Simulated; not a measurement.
# Timings for Si2NO: r²SCAN, CCSD(T) and more

Si2NO (SMILES O=[Si-]N=[Si]) has 4 atoms, and is taken here with a charge of −1 and with spin multiplicity 1. A run at the CCSD(T)/def2-SVPD level (91 basis functions) finished in 13 s, on 1 thread of an Intel Xeon at 2.5 GHz (Skylake/Cascade Lake). Every run below took under a minute.

Neighbour distances: Si–O 1.59 Å, Si–N 1.59 to 1.83 Å. Single points, computed with an electronic-structure code. Each run used 1 thread of an Intel Xeon at 2.5 GHz (Skylake/Cascade Lake).

| Method | Basis | Energy (hartree) | Correlation energy (hartree) | HOMO–LUMO gap (eV) | Wall time | Notes |
| --- | --- | --- | --- | --- | --- | --- |
| PBE0 | def2-TZVPD (163 functions) | −708.70648 | – | 2.82 | 9.6 s | also forces |
| MP2 | def2-TZVPPD (173 functions) | −707.94549 | −0.67104 | – | 11 s | 12 frozen orbitals |
| CCSD(T) | def2-SVPD (91 functions) | −707.52074 | −0.60620 | – | 13 s | 12 frozen orbitals |

No ratio to PBE0/def2-TZVPD is drawn for MP2/def2-TZVPPD or CCSD(T)/def2-SVPD, since the runs differ in settings.

Another geometry was used too. Neighbour distances: Si–O 1.56 Å, Si–N 1.61 to 1.84 Å. Single point, computed with an electronic-structure code. Settings: def2-SVPD (91 functions); no search from other starts. r²SCAN-D4 took 3.6 s on 1 thread of an Intel Xeon at 2.5 GHz (Skylake/Cascade Lake). Result: energy −708.61196 hartree, HOMO–LUMO gap 1.26 eV.

The highest filled level lies above zero in at least one run, where the extra charge is then held only by the finite basis.

The CCSD(T)/def2-SVPD run was launched with `dft run input.yaml --threads 1 --pin off --max-ram 2610MiB --events-out events.jsonl --progress --plain --runs-dir runs`.

Times are wall-clock times, each measured once on a shared host, where other jobs can slow it. The times of the program are those of a development build of December 2026. Unless noted, its times include a search for a lower state from other starts. The results hold for the settings shown, and need not be converged.
